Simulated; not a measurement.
# ZrGe at 2 levels of theory: results, times and hardware

The system is a crystal of composition ZrGe. A run at the r²SCAN level (4 atoms, 10×8×10 k mesh) finished in 57 s, on 1 thread of an AMD EPYC 7R43 (Zen 3). Every run below took under a minute.

Starting cell: 4 atoms, space group Pmmn, edges of 3.725, 5.193 and 3.657 Å, angles of 90°, 17.69 Å³ per atom. Relaxation of cell and atoms, run with an electronic-structure code. Settings: plane waves to 420 eV with PAW; a 5×4×5 k mesh; no spin polarisation. PBE took 17 s on 1 thread of an AMD EPYC 7R43 (Zen 3). Result: relaxed volume 20.43 Å³/atom, no gap.

Another cell: 4 atoms, space group Fm-3m, edges of 3.874, 5.477 and 3.874 Å, angles of 90°, 20.55 Å³ per atom. Single point with forces and stress, run with an electronic-structure code. Settings: plane waves to 500 eV with PAW; a 10×8×10 k mesh; no spin polarisation. r²SCAN took 57 s on 1 thread of an AMD EPYC 7R43 (Zen 3). Result: no gap, pressure −0.5 GPa.

The r²SCAN run was launched with `dft run input.yaml --threads 1 --pin off --max-ram 2560MiB --backend cpu --events-out ev --progress --plain --runs-dir out`.

Times are wall-clock times, each measured once on a host shared with other jobs, which makes it rough. The program was a development build of December 2026, and later builds may differ in speed. The results hold for the settings shown, and need not be converged.
